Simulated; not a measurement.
# What HF and r²SCAN cost for SnSiOF2

SnSiOF2 (SMILES O=[Si]=[Sn]([F])[F]) has 5 atoms, and is taken here as neutral and with spin multiplicity 1. A run at the r²SCAN-D4/def2-SVP level (86 basis functions) needed 2.6 s, on 1 thread of an Arm Neoverse V2.

Neighbour distances: Sn–Si 2.95 Å, Sn–F 2.12 to 2.13 Å, Si–O 1.50 Å. Single points, run with an electronic-structure code. Each one ran with 1 thread of an Arm Neoverse V2.

| Method | Basis | Energy (hartree) | HOMO–LUMO gap (eV) | Wall time | Notes |
| --- | --- | --- | --- | --- | --- |
| r²SCAN-D4 | def2-SVP (86 functions) | −778.38109 | 3.65 | 2.6 s | no search from other starts; core potential |
| HF | STO-3G (51 functions) | −6518.70089 | – | 0.74 s |  |

No cost ratio is given, since the runs differ in settings.

The r²SCAN-D4/def2-SVP run was launched with `dft run input.yaml --threads 1 --pin off --max-ram 2610MiB --events-out events.jsonl --progress --plain --runs-dir runs`.

Each time is the wall time of a single run on a host shared with other jobs, which makes it rough. The program was a development build of December 2026, and later builds may differ in speed. Unless noted, its times include a search for a lower state from other starts. Results belong to these settings; their convergence is not shown here.
